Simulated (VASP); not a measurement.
# What PBE and r²SCAN cost for In2AlB2As

The system is a crystal of composition In2AlB2As. A run at the r²SCAN level (6 atoms, 12×12×4 k mesh) needed 8.1 min in VASP, with 1 MPI rank on an Intel Xeon (Emerald Rapids).

Cell: 6 atoms, space group P-6m2, edges of 4.014, 4.014 and 9.387 Å, angles of 90°, 90° and 120°, 21.84 Å³ per atom. Single points with forces and stress, computed with VASP 6.6.1. Settings: a 12×12×4 k mesh; no spin polarisation.

| Method | Basis | Gap (eV) | Pressure (GPa) | Largest force (eV/Å) | Wall time | Hardware |
| --- | --- | --- | --- | --- | --- | --- |
| PBE | PAW (Al, As, B, In_d), 500 eV | none | 0.1 | 0.013 | 2.3 min | 1 MPI rank, Intel Xeon |
| r²SCAN | PAW (Al, As, B, In_d), 550 eV | none | −1.5 | 0.105 | 8.1 min | 1 MPI rank, Intel Xeon (Emerald Rapids) |

No ratio is drawn from the two times, since the runs differ in hardware and settings. The time of r²SCAN includes a first step with PBE, which took 96 s.

Each step of the r²SCAN run was launched with `mpirun -np 1 vasp_std > vasp.out`.

Each time is the wall time of a single run on a shared host, where other jobs can slow it. The results hold for the settings shown, and need not be converged.
